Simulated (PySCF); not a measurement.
# The cost of calculations on C7H10N

C7H10N (SMILES [NH3+]Cc1ccccc1) has 18 atoms, and is taken here with a charge of +1 and with spin multiplicity 1. A run at the ωB97X-D3(BJ)/ma-def2-SVP level (194 basis functions) needed 13 s in PySCF, on 1 thread of an Arm Neoverse V2. Every run below took under a minute.

Neighbour distances: C–N 1.52 Å, C–C 1.39 to 1.49 Å, N–H 1.03 Å, C–H 1.09 to 1.10 Å. Single points, computed with PySCF 2.14.0 (with in-house routines). Settings: ma-def2-SVP (194 functions); density fitting. Hardware for each run: 1 thread of an Arm Neoverse V2.

| Method | Energy (hartree) | HOMO–LUMO gap (eV) | Wall time |
| --- | --- | --- | --- |
| BP86-D3(BJ) | −327.06676 | 4.55 | 22 s |
| ωB97X-D3(BJ) | −327.21057 | 10.24 | 13 s |

On like hardware and at like settings, ωB97X-D3(BJ) took about 0.59 times as long as BP86-D3(BJ). A ratio under one can come from fewer iterations or a quieter host.

Each time is the wall time of a single run on a host shared with other jobs, which makes it rough. The results hold for the settings shown, and need not be converged.
